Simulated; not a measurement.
# The cost of calculations on TaNb7Si4

The system is a crystal of composition TaNb7Si4. A relaxation of cell and atoms at the r²SCAN level (12 atoms, 8×6×6 k mesh) finished in 5.5 min, on 2 threads of an Arm Neoverse V2. Every run below took under ten minutes.

Starting cell: 12 atoms, space group Amm2, edges of 5.103, 6.184 and 6.184 Å, angles of 90°, 16.26 Å³ per atom. Relaxation of cell and atoms, run with an electronic-structure code. Settings: plane waves to 500 eV with PAW; an 8×6×6 k mesh; no spin polarisation. r²SCAN took 5.5 min on 2 threads of an Arm Neoverse V2. Result: relaxed volume 16.26 Å³/atom, no gap.

Starting cell: 12 atoms, space group Amm2, edges of 5.135, 6.191 and 6.191 Å, angles of 90°, 16.40 Å³ per atom. Relaxation of cell and atoms, run with an electronic-structure code. Settings: plane waves to 420 eV with PAW; an 8×6×6 k mesh; no spin polarisation. PBE took 3.7 min on 2 threads of an Arm Neoverse V1. Result: relaxed volume 16.40 Å³/atom, no gap.

The r²SCAN run was launched with `dft run input.yaml --threads 2 --pin off --max-ram 5120MiB --backend cpu --events-out ev --progress --plain --runs-dir out`.

Each time is the wall time of a single run on a shared host, where other jobs can slow it. The program was a development build of December 2026, and later builds may differ in speed. The results hold for the settings shown, and need not be converged.
